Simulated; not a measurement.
# C2H4BO: results and run times by method

C2H4BO (SMILES CB=C=[OH+]) has 8 atoms, and is taken here with a charge of +1 and with spin multiplicity 1. A run at the CCSD(T)/def2-TZVPP level (180 basis functions) needed 49 s, on 2 threads of an Arm Neoverse V1. Every run below took under a minute.

Neighbour distances: C–O 1.24 Å, B–C 1.44 to 1.48 Å, O–H 0.98 Å, C–H 1.09 to 1.11 Å. Single points, run with an electronic-structure code. Settings: def2-TZVPP (180 functions). Hardware for each run: 2 threads of an Arm Neoverse V1.

| Method | Energy (hartree) | Correlation energy (hartree) | HOMO–LUMO gap (eV) | Wall time | Notes |
| --- | --- | --- | --- | --- | --- |
| PBE-D4 | −178.13220 | – | – | 2.2 s |  |
| r²SCAN-D4 | −178.24814 | – | – | 3.8 s |  |
| B3LYP-D4 | −178.36701 | – | – | 4.0 s |  |
| PBE0-D4 | −178.13918 | – | 2.74 | 2.8 s |  |
| ωB97M-V | −178.28153 | – | – | 12 s |  |
| CCSD(T) | −177.97583 | −0.67585 | – | 49 s | 4 frozen orbitals |

At the same numerical settings on the same kind of machine, r²SCAN-D4 took about 1.8 times as long as PBE-D4, ωB97M-V about 5.6 times and CCSD(T) about 23 times.

The CCSD(T) run was launched with `dft run in.yaml --threads 2 --pin off --events-out ev --progress --plain --max-ram 4352MiB`.

Times are wall-clock times, each measured once on a host shared with other jobs, which makes it rough. The times of the program are those of a development build of December 2026. Unless noted, its times include a search for a lower state from other starts. The results hold for the settings shown, and need not be converged.
